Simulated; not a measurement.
# What PBEsol and HSE06 cost for Li31AlF32

The system is a supercell of composition Li31AlF32 with a charge of −1 per cell. A run at the HSE06 level (64 atoms, 1×1×1 shifted k mesh) finished in 3.3 min, on 7 threads of an Arm Neoverse V2.

Cell: 64 atoms, edges of 8.015 Å, angles of 90°, 8.05 Å³ per atom. Single point with forces, populations and analysis of states, run with an electronic-structure code. Settings: plane waves to 420 eV with PAW; a 1×1×1 shifted k mesh; spin-polarised; symmetry off. HSE06 took 3.3 min on 7 threads of an Arm Neoverse V2. Result: gap 2.08 eV, largest force 0.176 eV/Å, net moment 1.00 μB.

Starting cell: 64 atoms, edges of 8.015 Å, angles of 90°, 8.05 Å³ per atom. Its atoms' positions may differ from those above. Relaxation of the atoms, run with an electronic-structure code. Further output: populations. Settings: plane waves to 420 eV with PAW; a 1×1×1 shifted k mesh; spin-polarised; symmetry off. PBEsol took 2.8 min on 7 threads of an Arm Neoverse V2. Result: gap 0.91 eV, net moment 1.00 μB.

The HSE06 run was launched with `dft run in.yaml --threads 7 --pin off --max-ram 13300MiB --runs-dir r --events-out ev --progress --plain`.

Times are wall-clock times, each measured once on a shared host, where other jobs can slow it. The times of the program are those of a development build of December 2026. With spin, its times can include a search for a lower state. Gaps lie between the cell's highest filled and lowest empty level on the k mesh. The 1×1×1 mesh is coarse, and a denser one would cost more. Results belong to these settings; their convergence is not shown here.
